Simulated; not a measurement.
# How long does r²SCAN take for C4H3F3?

C4H3F3 (SMILES FC(F)(F)C1=CC1) has 10 atoms, and is taken here as neutral and with spin multiplicity 1. A run at the r²SCAN-D4/def2-SVP level (113 basis functions) finished in 4.2 s, on 2 threads of an Arm Neoverse N1. Every run below took under ten seconds.

Neighbour distances: C–F 1.34 Å, C–C 1.30 to 1.50 Å, C–H 1.06 to 1.08 Å. Single points, run with an electronic-structure code. Hardware for each run: 2 threads of an Arm Neoverse N1.

| Method | Basis | Energy (hartree) | Wall time | Notes |
| --- | --- | --- | --- | --- |
| r²SCAN-D4 | def2-SVP (113 functions) | −453.11093 | 4.2 s | no search from other starts |
| HF | STO-3G (38 functions) | −445.36034 | 0.34 s |  |

No cost ratio is given, since the runs differ in settings.

The r²SCAN-D4/def2-SVP run was launched with `dft run input.yaml --threads 2 --pin off --max-ram 4350MiB --events-out events.jsonl --progress --plain --runs-dir runs`.

Times are wall-clock times, each measured once on a host shared with other jobs, which makes it rough. The program was a development build of December 2026, and later builds may differ in speed. Unless noted, its times include a search for a lower state from other starts. The results hold for the settings shown, and need not be converged.
